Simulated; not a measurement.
C5H6BCl: results and run times by method

C5H6BCl (SMILES CC1=CC=CB1Cl) has 13 atoms, and is taken here as neutral and with spin multiplicity 1. A run at the CCSD(T)/def2-SVP level (132 basis functions) finished in 15 s, on 2 threads of an Intel Xeon 6975P-C (Granite Rapids). Every run below took under a minute.

Neighbour distances: B–Cl 1.76 Å, C–C 1.36 to 1.51 Å, B–C 1.57 to 1.60 Å, C–H 1.10 to 1.11 Å. Single points, computed with an electronic-structure code. Hardware for each run: 2 threads of an Intel Xeon 6975P-C (Granite Rapids).

Method   Basis                       Energy (hartree)  Correlation energy (hartree)  Wall time  Notes
MP2      def2-TZVPP (312 functions)  −678.18871        −1.07781                      10 s       11 frozen orbitals
CCSD(T)  def2-SVP (132 functions)    −677.68760        −0.96584                      15 s       11 frozen orbitals

No ratio is drawn from the two times, since the runs differ in settings.

Another geometry was used too. Neighbour distances: B–Cl 1.68 Å, C–C 1.34 to 1.49 Å, B–C 1.57 to 1.59 Å, C–H 1.08 to 1.09 Å. Single point, computed with an electronic-structure code. Settings: def2-SVP (132 functions); no search from other starts. r²SCAN-D4 took 1.7 s on 2 threads of an Intel Xeon 6975P-C (Granite Rapids). Result: energy −678.72411 hartree, HOMO–LUMO gap 2.03 eV.

The CCSD(T)/def2-SVP run was launched with:
    dft run input.yaml --threads 2 --pin off --max-ram 5220MiB --events-out events.jsonl --progress --plain --runs-dir runs

Each time is the wall time of a single run on a host shared with other jobs, which makes it rough. The times of the program are those of a development build of December 2026. Unless noted, its times include a search for a lower state from other starts. The results hold for the settings shown, and need not be converged.
